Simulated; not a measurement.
# The cost of calculations on C3H9AlO3

C3H9AlO3 (SMILES CC[O][Al]([OH])[O]C) has 16 atoms, and is taken here as neutral and with spin multiplicity 1. A run at the CCSD(T)/def2-SVP level (147 basis functions) needed 64 s, on 2 threads of an Arm Neoverse V2. Every run below took under five minutes.

Neighbour distances include: Al–O 1.69 to 1.70 Å, C–O 1.39 to 1.40 Å, C–C 1.52 Å, O–H 0.96 Å. Single points, computed with an electronic-structure code. Each one ran with 2 threads of an Arm Neoverse V2.

| Method | Basis | Energy (hartree) | Correlation energy (hartree) | Wall time | Notes |
| --- | --- | --- | --- | --- | --- |
| MP2 | def2-TZVPP (354 functions) | −586.97772 | −1.31046 | 15 s | 11 frozen orbitals |
| CCSD(T) | def2-SVP (147 functions) | −586.29057 | −1.12488 | 64 s | 11 frozen orbitals |

No ratio is drawn from the two times, since the runs differ in settings.

Another geometry was used too. Neighbour distances include: Al–O 1.66 Å, C–O 1.40 Å, C–C 1.52 Å, O–H 0.95 Å. Single point, computed with an electronic-structure code. Settings: def2-SVP (147 functions); no search from other starts. r²SCAN-D4 took 2.9 s on 2 threads of an Arm Neoverse V2. Result: energy −587.42651 hartree, HOMO–LUMO gap 6.26 eV.

The CCSD(T)/def2-SVP run was launched with `dft run input.yaml --threads 2 --pin off --max-ram 6090MiB --events-out events.jsonl --progress --plain --runs-dir runs`.

Times are wall-clock times, each measured once on a host shared with other jobs, which makes it rough. The times of the program are those of a development build of December 2026. Unless noted, its times include a search for a lower state from other starts. The results hold for the settings shown, and need not be converged.
